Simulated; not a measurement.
What LDA and CCSD(T) cost for C3H7NO2

C3H7NO2 (SMILES CC(N)=C(O)O) has 13 atoms, and is taken here as neutral and with spin multiplicity 1. A run at the CCSD(T)/def2-TZVPP level (284 basis functions) finished in 6.5 min, on 4 threads of an Arm Neoverse V2.

Neighbour distances include: C–O 1.37 Å, C–N 1.40 Å, C–C 1.33 to 1.49 Å, O–H 0.96 Å. Single points, computed with an electronic-structure code. Each run used 4 threads of an Arm Neoverse V2.

Method     Basis                       Energy (hartree)  Correlation energy (hartree)  HOMO–LUMO gap (eV)  Dipole (D)  Wall time  Notes
LDA        def2-TZVPP (284 functions)  −321.24511        –                             4.06                –           1.4 s
BLYP-D4    def2-TZVPP (284 functions)  −323.76983        –                             3.89                –           2.5 s
B97M-V     def2-TZVPP (284 functions)  −323.79392        –                             4.55                –           11 s
r²SCAN-D4  def2-TZVPP (284 functions)  −323.67565        –                             4.92                1.13        5.5 s      also forces
HSE06-D4   def2-TZVPP (284 functions)  −323.47590        –                             5.32                –           3.4 s
LC-ωPBE    def2-TZVPP (284 functions)  −323.65153        –                             10.83               –           2.8 s
PBE0-D4    def2-TZVPP (284 functions)  −323.49269        –                             6.09                –           3.2 s
PBE-QIDH   def2-TZVPP (284 functions)  −323.43634        –                             –                   –           7.0 s      6 frozen orbitals
MP2        def2-QZVPP (552 functions)  −323.25003        −1.27236                      –                   –           32 s       6 frozen orbitals
RPA@PBE    def2-TZVPP (284 functions)  −323.75899        −1.86080                      –                   –           7.0 s      6 frozen orbitals
CCSD(T)    def2-TZVPP (284 functions)  −323.22839        −1.26579                      –                   –           6.5 min    6 frozen orbitals

With matching settings and hardware, PBE-QIDH/def2-TZVPP took about 5.0 times as long as LDA/def2-TZVPP, RPA@PBE/def2-TZVPP about 5.0 times and CCSD(T)/def2-TZVPP about 280 times. No ratio to LDA/def2-TZVPP is drawn for r²SCAN-D4/def2-TZVPP or MP2/def2-QZVPP, since the runs differ in settings.

The CCSD(T)/def2-TZVPP run was launched with:
    dft run in.yaml --threads 4 --pin off --events-out ev --progress --plain --max-ram 10444MiB

Each time is the wall time of a single run on a host shared with other jobs, which makes it rough. The times of the program are those of a development build of December 2026. Unless noted, its times include a search for a lower state from other starts. The results hold for the settings shown, and need not be converged.
